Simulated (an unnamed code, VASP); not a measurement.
# Timings for Ge2P4Te: r²SCAN

The system is a crystal of composition Ge2P4Te. A relaxation of cell and atoms at the r²SCAN+rVV10 level (7 atoms, 6×6×6 k mesh) needed 4.7 min in the unnamed code, on 4 threads of an Arm Neoverse N1.

Starting cell: 7 atoms, space group I-42m, edges of 6.083 Å, angles of 128.2°, 128.2° and 76.4°, 19.32 Å³ per atom. Relaxation of cell and atoms, run with the unnamed code. Settings: plane waves to 500 eV with PAW; a 6×6×6 k mesh; no spin polarisation. r²SCAN+rVV10 took 4.7 min on 4 threads of an Arm Neoverse N1. Result: relaxed volume 20.27 Å³/atom, no gap.

Another cell: 7 atoms, space group I-42m, edges of 6.083 Å, angles of 128.2°, 128.1° and 76.4°, 19.32 Å³ per atom. Single point with forces, stress and fields on a grid, run with VASP 6.6.1. Settings: plane waves to 500 eV with PAW (Ge_d, P, Te); a 6×6×6 k mesh; no spin polarisation; PBEsol. Result: no gap, pressure 0.0 GPa, largest force 0.020 eV/Å.

The r²SCAN+rVV10 run was launched with `dft run input.yaml --threads 4 --pin off --max-ram 4608MiB --backend cpu --events-out ev --progress --plain --runs-dir out`.

Times are wall-clock times, each measured once on a shared host, where other jobs can slow it. The times of the unnamed code are those of a development build of December 2026. Results belong to these settings; their convergence is not shown here.
